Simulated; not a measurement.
# CsSe: results and run times by method

The system is a crystal of composition CsSe. A run at the HSE06 level (2 atoms, 4×4×4 k mesh) took 60 s, on 1 thread of an Arm Neoverse V2. Every run below took under five minutes.

Cell: 2 atoms, space group Pm-3m, edges of 4.358 Å, angles of 90°, 41.39 Å³ per atom. Single points with forces, stress and populations, computed with an electronic-structure code. Settings: spin-polarised.
- PBE (plane waves to 420 eV with PAW; 10×10×10 mesh): 13 s on 1 thread of an Arm Neoverse V2; no gap, pressure 0.0 GPa, net moment 1.00 μB
- PBEsol (plane waves to 420 eV with PAW; 12×12×12 mesh; also fields on a grid): 25 s on 1 thread of an Arm Neoverse V1; no gap, pressure −1.4 GPa, net moment 1.00 μB
- r²SCAN (plane waves to 500 eV with PAW; 10×10×10 mesh): 40 s on 1 thread of an Arm Neoverse V2; no gap, pressure −0.5 GPa, net moment 1.00 μB
- HSE06 (plane waves to 420 eV with PAW; 4×4×4 mesh): 60 s on 1 thread of an Arm Neoverse V2; no gap, pressure −0.5 GPa, net moment 1.00 μB

No ratio to PBE is drawn for r²SCAN or HSE06, since the runs differ in settings.

The HSE06 run was launched with `dft run input.yaml --threads 1 --pin off --max-ram 2560MiB --backend cpu --events-out ev --progress --plain --runs-dir out`.

Times are wall-clock times, each measured once on a shared host, where other jobs can slow it. The program was a development build of December 2026, and later builds may differ in speed. With spin, its times can include a search for a lower state. Some runs may not have reached the lowest state. Results belong to these settings; their convergence is not shown here.
